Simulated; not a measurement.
# How long does CCSD(T) take for C2ClFIn?

C2ClFIn has 5 atoms, and is taken here as neutral and with spin multiplicity 2. A run at the CCSD(T)/def2-SVP level (86 basis functions) took 55 s, on 1 thread of an Arm Neoverse V2. Every run below took under five minutes.

Neighbour distances: In–Cl 2.32 Å, In–F 1.94 Å, In–C 2.07 Å, C–C 1.22 Å. Single points, run with an electronic-structure code. Settings: def2-SVP (86 functions); unrestricted; core potential. Each one ran with 1 thread of an Arm Neoverse V2.

| Method | Energy (hartree) | Correlation energy (hartree) | Wall time | Notes |
| --- | --- | --- | --- | --- |
| PBE | −825.60949 | – | 13 s |  |
| SVWN5 | −822.85071 | – | 5.7 s |  |
| r²SCAN | −825.94582 | – | 22 s |  |
| HF | −823.52733 | – | 5.7 s |  |
| B3LYP | −826.06290 | – | 11 s |  |
| PBE0-D4 | −825.65022 | – | 9.9 s |  |
| ωB97M-V | −825.86747 | – | 62 s |  |
| MP2 | −824.10631 | −0.57898 | 6.3 s | 12 frozen orbitals |
| CCSD(T) | −824.17594 | −0.64862 | 55 s | 12 frozen orbitals |

No ratio to PBE is drawn for the higher levels, since the runs differ in settings. ⟨S²⟩ of the unrestricted determinant reaches 1.21, against 0.75 for a pure spin state. MP2 gives 89 % of the correlation energy of CCSD(T).

The CCSD(T) run was launched with `dft run molecule.yaml --threads 1 --pin off --max-ram 3480MiB --events-out events.jsonl --progress --plain --runs-dir runs`.

Times are wall-clock times, each measured once on a host shared with other jobs, which makes it rough. The program was a development build of December 2026, and later builds may differ in speed. Unless noted, its times include a search for a lower state from other starts. Results belong to these settings; their convergence is not shown here.
